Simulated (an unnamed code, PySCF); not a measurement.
# Timings for C6H12O2: LDA, CCSD(T) and more

C6H12O2 (SMILES CC(=O)OC(C)(C)C) has 20 atoms, and is taken here as neutral and with spin multiplicity 1. A run at the CCSD(T)/def2-TZVPP level (416 basis functions) took 31 s in the unnamed code, on one NVIDIA H100 GPU and 2 threads of an AMD EPYC 7R13 (Zen 3).

Neighbour distances: C–O 1.20 to 1.46 Å, C–C 1.50 to 1.52 Å, C–H 1.09 Å. Single points, run with the unnamed code. Each one ran with one NVIDIA H100 GPU and 2 threads of an AMD EPYC 7R13 (Zen 3).

| Method | Basis | Energy (hartree) | Correlation energy (hartree) | HOMO–LUMO gap (eV) | Dipole (D) | Wall time | Notes |
| --- | --- | --- | --- | --- | --- | --- | --- |
| LDA | def2-TZVPP (416 functions) | −383.20419 | – | 5.27 | – | 3.4 s |  |
| revPBE-D4 | def2-TZVPP (416 functions) | −386.41891 | – | 5.36 | – | 4.0 s |  |
| B97M-V | def2-TZVPP (416 functions) | −386.45811 | – | 6.19 | – | 4.3 s |  |
| r²SCAN-D4 | def2-TZVPP (416 functions) | −386.27887 | – | 5.94 | 1.95 | 3.6 s | also forces |
| HSE06-D4 | def2-TZVPP (416 functions) | −386.03203 | – | 7.33 | – | 3.8 s |  |
| PBE0-D4 | def2-TZVPP (416 functions) | −386.05449 | – | 8.13 | – | 3.2 s |  |
| r²SCANh-D4 | def2-TZVPP (416 functions) | −386.26036 | – | 6.98 | – | 3.2 s |  |
| B2PLYP | def2-TZVPP (416 functions) | −386.17083 | – | – | – | 3.7 s | 8 frozen orbitals |
| MP2 | def2-QZVPP (816 functions) | −385.71605 | −1.59835 | – | – | 8.5 s | 8 frozen orbitals |
| RPA@PBE | def2-TZVPP (416 functions) | −386.43341 | −2.42160 | – | – | 4.6 s | 8 frozen orbitals |
| CCSD(T) | def2-TZVPP (416 functions) | −385.71694 | −1.61685 | – | – | 31 s | 8 frozen orbitals |

No ratio to LDA/def2-TZVPP is drawn for the higher levels, because of different settings or a GPU on a shared host.

Another geometry was used too. Neighbour distances: C–O 1.20 to 1.45 Å, C–C 1.51 to 1.53 Å, C–H 1.09 Å. NMR calculations with field gradients, run with PySCF 2.14.0 (with in-house routines). Settings: density fitting. Each run used 1 thread of an Arm Neoverse V2.

| Method | Basis | Mean C shielding (ppm) | Mean H shielding (ppm) | HOMO–LUMO gap (eV) | Notes |
| --- | --- | --- | --- | --- | --- |
| BP86 | 6-31++G** (216 functions) | 136.7 | 30.18 | 5.34 |  |
| PBE0 | pcSseg-1 (196 functions) | 125.6 | 30.06 | 8.14 | also fields on a grid |

The CCSD(T)/def2-TZVPP run was launched with `dft run in.yaml --threads 2 --pin off --events-out ev --progress --plain --max-ram 22528MiB --backend cuda --devices 0, --max-vram 18GiB`.

Times are wall-clock times, each measured once on a shared host, where other jobs can slow it. Other jobs may have used the GPU too. The unnamed code was a development build of December 2026, and later builds may differ in speed. Unless noted, its times include a search for a lower state from other starts. The results hold for the settings shown, and need not be converged.
